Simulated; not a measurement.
# Timings for CH9AlSSi2: PBE, CCSD(T) and more

CH9AlSSi2 (SMILES [SiH3][CH2][AlH][S][SiH3]) has 14 atoms, and is taken here as neutral and with spin multiplicity 1. A run at the CCSD(T)/def2-TZVPP level (325 basis functions) took 20 min, on 4 threads of an Arm Neoverse V1.

Neighbour distances include: Si–S 2.13 Å, Al–S 2.19 Å, Si–C 1.87 Å, Al–C 1.94 Å. Single points, run with an electronic-structure code. Each run used 4 threads of an Arm Neoverse V1.

| Method | Basis | Energy (hartree) | Correlation energy (hartree) | HOMO–LUMO gap (eV) | Dipole (D) | Wall time | Notes |
| --- | --- | --- | --- | --- | --- | --- | --- |
| PBE-D4 | def2-TZVPP (325 functions) | −1262.57504 | – | 4.56 | 1.54 | 4.8 s | also forces |
| r²SCAN-D4 | def2-TZVPP (325 functions) | −1263.11606 | – | 5.13 | 1.62 | 9.5 s | also forces |
| B3LYP-D4 | def2-TZVPP (325 functions) | −1263.36077 | – | 6.04 | 1.59 | 12 s | also forces |
| PBE0-D4 | def2-TZVPP (325 functions) | −1262.70457 | – | 6.47 | – | 7.5 s |  |
| ωB97X-V | def2-TZVPP (325 functions) | −1263.04775 | – | 10.65 | – | 17 s |  |
| B2PLYP | def2-TZVPP (325 functions) | −1262.71489 | – | – | – | 11 s | 21 frozen orbitals |
| MP2 | def2-QZVPP (607 functions) | −1261.33216 | −0.73983 | – | – | 48 s | 21 frozen orbitals |
| CCSD(T) | def2-TZVPP (325 functions) | −1261.35079 | −0.79665 | – | – | 20 min | 21 frozen orbitals |

With matching settings and hardware, r²SCAN-D4/def2-TZVPP took about 2.0 times as long as PBE-D4/def2-TZVPP, and B3LYP-D4/def2-TZVPP about 2.4 times. No ratio to PBE-D4/def2-TZVPP is drawn for the other higher levels, since the runs differ in settings.

The CCSD(T)/def2-TZVPP run was launched with `dft run in.yaml --threads 4 --pin off --events-out ev --progress --plain --max-ram 10444MiB`.

Times are wall-clock times, each measured once on a shared host, where other jobs can slow it. The times of the program are those of a development build of December 2026. Unless noted, its times include a search for a lower state from other starts. The results hold for the settings shown, and need not be converged.
